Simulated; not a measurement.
# The cost of calculations on NbOF4

NbOF4 has 6 atoms, and is taken here with a charge of −1 and with spin multiplicity 3, which need not be its ground state. A run at the PBE0-D4/def2-TZVPD level (240 basis functions) took 23 s, on 4 threads of an Arm Neoverse V1. Every run below took under a minute.

Neighbour distances: Nb–F 1.94 Å, Nb–O 1.72 Å. Single points, computed with an electronic-structure code. Settings: def2-TZVPD (240 functions); unrestricted; no search from other starts; core potential. Each one ran with 4 threads of an Arm Neoverse V1.
- PBE-D4 (started from an earlier run): 14 s; energy −531.62063 hartree
- r²SCAN-D4 (started from an earlier run): 26 s; energy −531.87773 hartree
- PBE0-D4: 23 s; energy −531.55941 hartree

No ratio to PBE-D4 is drawn for r²SCAN-D4 or PBE0-D4, because of different settings or a start from an earlier run. The highest filled level lies above zero in at least one run, where the extra charge is then held only by the finite basis.

The PBE0-D4 run was launched with `dft run in.yaml --threads 4 --pin off --events-out ev --progress --plain --max-ram 3916MiB`.

Each time is the wall time of a single run on a shared host, where other jobs can slow it. The times of the program are those of a development build of December 2026. Results belong to these settings; their convergence is not shown here.
